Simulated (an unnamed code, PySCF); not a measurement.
CH6OSi2: results and run times by method

CH6OSi2 (SMILES O=C[SiH2][SiH3]) has 10 atoms, and is taken here as neutral and with spin multiplicity 1. A run at the CCSD(T)/def2-TZVPP level (230 basis functions) needed 1.7 min in the unnamed code, on 2 threads of an Arm Neoverse V2. Every run below took under five minutes.

Neighbour distances include: Si–Si 2.34 Å, Si–C 1.93 Å, C–O 1.20 Å, Si–H 1.48 to 1.49 Å. Single points, run with the unnamed code. Each run used 2 threads of an Arm Neoverse V2.

Method     Basis                       Energy (hartree)  Correlation energy (hartree)  HOMO–LUMO gap (eV)  Dipole (D)  Wall time  Notes
LDA        def2-TZVPP (230 functions)  −692.68785        –                             2.66                –           1.6 s
revPBE-D4  def2-TZVPP (230 functions)  −695.82095        –                             2.83                –           2.6 s
B97M-V     def2-TZVPP (230 functions)  −695.78087        –                             3.43                –           11 s
r²SCAN-D4  def2-TZVPP (230 functions)  −695.83617        –                             3.23                2.15        6.0 s      also forces
HSE06-D4   def2-TZVPP (230 functions)  −695.56092        –                             4.53                –           3.8 s
LC-ωPBE    def2-TZVPP (230 functions)  −695.69507        –                             10.38               –           3.3 s
PBE0-D4    def2-TZVPP (230 functions)  −695.58054        –                             5.32                –           3.4 s
PBE-QIDH   def2-TZVPP (230 functions)  −695.38296        –                             –                   –           7.0 s      12 frozen orbitals
MP2        def2-QZVPP (434 functions)  −694.83181        −0.68385                      –                   –           25 s       12 frozen orbitals
RPA@PBE    def2-TZVPP (230 functions)  −695.18277        −1.11918                      –                   –           5.5 s      12 frozen orbitals
CCSD(T)    def2-TZVPP (230 functions)  −694.83905        −0.71434                      –                   –           1.7 min    12 frozen orbitals

On like hardware and at like settings, PBE-QIDH/def2-TZVPP took about 4.5 times as long as LDA/def2-TZVPP, RPA@PBE/def2-TZVPP about 3.6 times and CCSD(T)/def2-TZVPP about 67 times. No ratio to LDA/def2-TZVPP is drawn for r²SCAN-D4/def2-TZVPP or MP2/def2-QZVPP, since the runs differ in settings.

Another geometry was used too. Neighbour distances include: Si–Si 2.34 Å, Si–C 1.94 Å, C–O 1.21 Å, Si–H 1.49 to 1.50 Å. NMR calculations, run with PySCF 2.14.0 (with in-house routines). Settings: pcSseg-2 (242 functions); density fitting. Each run used 1 thread of an Arm Neoverse V2.

Method  Mean C shielding (ppm)  Mean H shielding (ppm)  HOMO–LUMO gap (eV)
PBE     −71.9                   25.72                   2.88
PBE0    −67.0                   25.91                   5.47

The CCSD(T)/def2-TZVPP run was launched with:
    dft run in.yaml --threads 2 --pin off --events-out ev --progress --plain --max-ram 4352MiB

Times are wall-clock times, each measured once on a shared host, where other jobs can slow it. The unnamed code was a development build of December 2026, and later builds may differ in speed. Unless noted, its times include a search for a lower state from other starts. The results hold for the settings shown, and need not be converged.
